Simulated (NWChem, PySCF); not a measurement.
# C2H3NSi at 3 levels of theory: results, times and hardware

C2H3NSi (SMILES N#C[C][SiH3]) has 7 atoms, and is taken here as neutral and with spin multiplicity 3, which need not be its ground state. A run at the B3LYP/6-31G* level (70 basis functions) took 63 s in NWChem, on 1 thread of an Intel Xeon Platinum 8259CL (Cascade Lake).

Neighbour distances: Si–C 1.83 Å, C–N 1.19 Å, C–C 1.29 Å, Si–H 1.46 to 1.47 Å. Single points with forces, run with NWChem 7.3.0. Settings: unrestricted. Each run used 1 thread of an Intel Xeon Platinum 8259CL (Cascade Lake).
- HF (3-21G, 46 functions): 3.9 s; energy −418.52731 hartree, dipole 3.33 D
- B3LYP (6-31G*, 70 functions; Cartesian functions): 63 s; energy −422.13869 hartree, dipole 3.50 D

No ratio is drawn from the two times, since the runs differ in settings. ⟨S²⟩ of the unrestricted determinant reaches 2.35, against 2.00 for a pure spin state.

The geometry is the same as above. Single point, computed with PySCF 2.14.0. Settings: 6-31G* (66 functions); unrestricted. BP86 result: energy −422.13384 hartree, dipole 3.48 D.

The B3LYP/6-31G* run was launched with `nwchem c2h3nsi.nw > c2h3nsi.out`.

Each time is the wall time of a single run on a shared host, where other jobs can slow it. The results hold for the settings shown, and need not be converged.
